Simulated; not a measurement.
# How long does PBE0 take for C6F5O3S?

C6F5O3S has 15 atoms, and is taken here as neutral and with spin multiplicity 2. A run at the PBE0-D4/def2-SVP level (214 basis functions) took 28 s, on 4 threads of an Arm Neoverse V1.

Neighbour distances: S–O 1.49 Å, C–S 1.90 Å, C–F 1.34 to 1.35 Å, C–C 1.40 to 1.41 Å. Single points, computed with an electronic-structure code. Settings: def2-SVP (214 functions); unrestricted; no search from other starts. Each run used 4 threads of an Arm Neoverse V1.
- PBE-D4 (started from an earlier run): 11 s; energy −1349.58640 hartree
- PBE0-D4: 28 s; energy −1349.56186 hartree

No ratio is drawn from the two times, since the runs differ in settings.

The PBE0-D4 run was launched with `dft run in.yaml --threads 4 --pin off --events-out ev --progress --plain --max-ram 6963MiB`.

Each time is the wall time of a single run on a host shared with other jobs, which makes it rough. The program was a development build of December 2026, and later builds may differ in speed. Results belong to these settings; their convergence is not shown here.
